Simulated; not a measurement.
# Timings for Si3NH4F: r²SCAN, CCSD(T) and more

Si3NH4F (SMILES F[SiH]1[NH+]=[Si-][SiH2]1) has 9 atoms, and is taken here as neutral and with spin multiplicity 1. A run at the CCSD(T)/def2-SVP level (102 basis functions) finished in 3.3 s, on 2 threads of an Intel Xeon 6975P-C (Granite Rapids).

Neighbour distances include: Si–Si 2.33 to 2.47 Å, Si–F 1.64 Å, Si–N 1.76 to 1.77 Å, Si–H 1.49 Å. Single points, run with an electronic-structure code. Each run used 2 threads of an Intel Xeon 6975P-C (Granite Rapids).
- PBE0 (def2-TZVPD, 242 functions; also forces): 5.4 s; energy −1025.12562 hartree, HOMO–LUMO gap 3.79 eV, dipole 1.37 D
- MP2 (def2-TZVPP, 244 functions; 17 frozen orbitals): 4.5 s; energy −1023.97612 hartree, correlation energy −0.79005 hartree
- CCSD(T) (def2-SVP, 102 functions; 17 frozen orbitals): 3.3 s; energy −1023.36385 hartree, correlation energy −0.68703 hartree

No ratio to PBE0/def2-TZVPD is drawn for MP2/def2-TZVPP or CCSD(T)/def2-SVP, since the runs differ in settings.

Another geometry was used too. Neighbour distances include: Si–Si 2.30 to 2.38 Å, Si–F 1.63 Å, Si–N 1.74 to 1.76 Å, Si–H 1.46 to 1.48 Å. Single point, run with an electronic-structure code. Settings: def2-SVP (102 functions); no search from other starts. r²SCAN-D4 took 1.0 s on 2 threads of an Intel Xeon 6975P-C (Granite Rapids). Result: energy −1024.98840 hartree, HOMO–LUMO gap 2.46 eV.

The CCSD(T)/def2-SVP run was launched with `dft run input.yaml --threads 2 --pin off --max-ram 4350MiB --events-out events.jsonl --progress --plain --runs-dir runs`.

Each time is the wall time of a single run on a shared host, where other jobs can slow it. The program was a development build of December 2026, and later builds may differ in speed. Unless noted, its times include a search for a lower state from other starts. The results hold for the settings shown, and need not be converged.
